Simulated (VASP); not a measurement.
# Timings for Zn4InGaO7: PBE and r²SCAN

The system is a periodic cell of composition Zn4InGaO7. A run at the r²SCAN level (26 atoms, 8×8×1 k mesh) needed 2.3 h in VASP, with 1 MPI rank on an AMD EPYC 7R13 (Zen 3).

Cell: 26 atoms, space group P6_3/mmc, edges of 3.328, 3.328 and 33.396 Å, angles of 90°, 90° and 120°, 12.32 Å³ per atom. Single points with forces, stress and field gradients, computed with VASP 6.6.1. Settings: plane waves to 520 eV with PAW (Ga_d, In_d, O, Zn); an 8×8×1 k mesh.

| Method | Gap (eV) | Pressure (GPa) | Largest force (eV/Å) | Wall time | Hardware | Notes |
| --- | --- | --- | --- | --- | --- | --- |
| PBE | 0.94 | 0.1 | 0.041 | 6.6 min | 1 × NVIDIA H100 + 4 MPI ranks, AMD EPYC 7R13 (Zen 3) | spin-polarised; also populations |
| r²SCAN | 1.39 | −6.0 | 0.067 | 2.3 h | 1 MPI rank, AMD EPYC 7R13 (Zen 3) | no spin polarisation |

No ratio is drawn from the two times, since the runs differ in hardware and settings. The time of r²SCAN includes a first step with PBE, which took 22 min. A busy host probably lengthened the run of PBE.

Each step of the r²SCAN run was launched with `mpirun -np 1 vasp_std > vasp.out`.

Times are wall-clock times, each measured once on a host shared with other jobs, which makes it rough. Other jobs may have used the GPU too. Gaps are read on the k mesh, which can miss the band edges. Results belong to these settings; their convergence is not shown here.
